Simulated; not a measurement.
# CHAlNSe: results and run times by method

CHAlNSe (SMILES [CH]=[N][Al+][Se-]) has 5 atoms, and is taken here as neutral and with spin multiplicity 2. A run at the r²SCAN-D4/def2-SVP level (83 basis functions) took 6.9 s, on 1 thread of an Arm Neoverse V1. Every run below took under ten seconds.

Neighbour distances: Al–Se 2.18 Å, Al–N 1.80 Å, C–N 1.23 Å, C–H 1.08 Å. Single points, run with an electronic-structure code. Settings: unrestricted. Each one ran with 1 thread of an Arm Neoverse V1.
- r²SCAN-D4 (def2-SVP, 83 functions; no search from other starts): 6.9 s; energy −2736.89824 hartree
- HF (STO-3G, 38 functions): 0.99 s; energy −2704.24100 hartree

No ratio is drawn from the two times, since the runs differ in settings. ⟨S²⟩ of the unrestricted determinant reaches 0.90, against 0.75 for a pure spin state.

The r²SCAN-D4/def2-SVP run was launched with `dft run input.yaml --threads 1 --pin off --max-ram 2610MiB --events-out events.jsonl --progress --plain --runs-dir runs`.

Each time is the wall time of a single run on a shared host, where other jobs can slow it. The times of the program are those of a development build of December 2026. Unless noted, its times include a search for a lower state from other starts. Results belong to these settings; their convergence is not shown here.
